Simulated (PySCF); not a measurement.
# The cost of calculations on C5H4FNSe

C5H4FNSe (SMILES C#CC[Se]C(F)C#N) has 12 atoms, and is taken here as neutral and with spin multiplicity 1. An NMR calculation at the PBE0/pcSseg-1 level (180 basis functions) needed 38 s in PySCF, on 1 thread of an Arm Neoverse N1. Every run below took under a minute.

Neighbour distances include: C–Se 2.00 Å, C–F 1.36 Å, C–N 1.14 Å, C–C 1.20 to 1.44 Å. NMR calculations, run with PySCF 2.14.0 (with in-house routines). Settings: density fitting. Each one ran with 1 thread of an Arm Neoverse N1.
- HCTH407 (pcSseg-1, 180 functions): 49 s; mean C shielding 105.4 ppm, mean H shielding 27.55 ppm, HOMO–LUMO gap 4.05 eV
- HSE06 (6-31G, 98 functions): 36 s; mean C shielding 126.5 ppm, mean H shielding 28.93 ppm, HOMO–LUMO gap 5.42 eV
- PBE0 (pcSseg-1, 180 functions; also field gradients): 38 s; mean C shielding 106.9 ppm, mean H shielding 27.65 ppm, HOMO–LUMO gap 6.14 eV

No ratio to HCTH407/pcSseg-1 is drawn for HSE06/6-31G or PBE0/pcSseg-1, since the runs differ in settings.

Times are wall-clock times, each measured once on a host shared with other jobs, which makes it rough. Results belong to these settings; their convergence is not shown here.
